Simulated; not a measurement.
# Timings for Zn2H4O2: PBE, PBE0 and more

Zn2H4O2 has 8 atoms, and is taken here as neutral and with spin multiplicity 3, which need not be its ground state. A run at the PBE0-D4/def2-TZVP level (182 basis functions) took 25 s, on 4 threads of an Intel Xeon Platinum 8259CL (Cascade Lake). Every run below took under a minute.

Neighbour distances: Zn–Zn 2.96 Å, Zn–O 1.93 Å, Zn–H 1.53 Å, O–H 0.96 Å. Single points, computed with an electronic-structure code. Settings: def2-TZVP (182 functions); unrestricted; no search from other starts. Hardware for each run: 4 threads of an Intel Xeon Platinum 8259CL (Cascade Lake).

| Method | Energy (hartree) | Wall time | Notes |
| --- | --- | --- | --- |
| PBE-D4 | −3710.88359 | 10 s | started from an earlier run |
| r²SCAN-D4 | −3711.47227 | 11 s | started from an earlier run |
| PBE0-D4 | −3710.89511 | 25 s |  |

No ratio to PBE-D4 is drawn for r²SCAN-D4 or PBE0-D4, because of different settings or a start from an earlier run.

The PBE0-D4 run was launched with `dft run in.yaml --threads 4 --pin off --events-out ev --progress --plain --max-ram 3916MiB`.

Each time is the wall time of a single run on a host shared with other jobs, which makes it rough. The program was a development build of December 2026, and later builds may differ in speed. The results hold for the settings shown, and need not be converged.
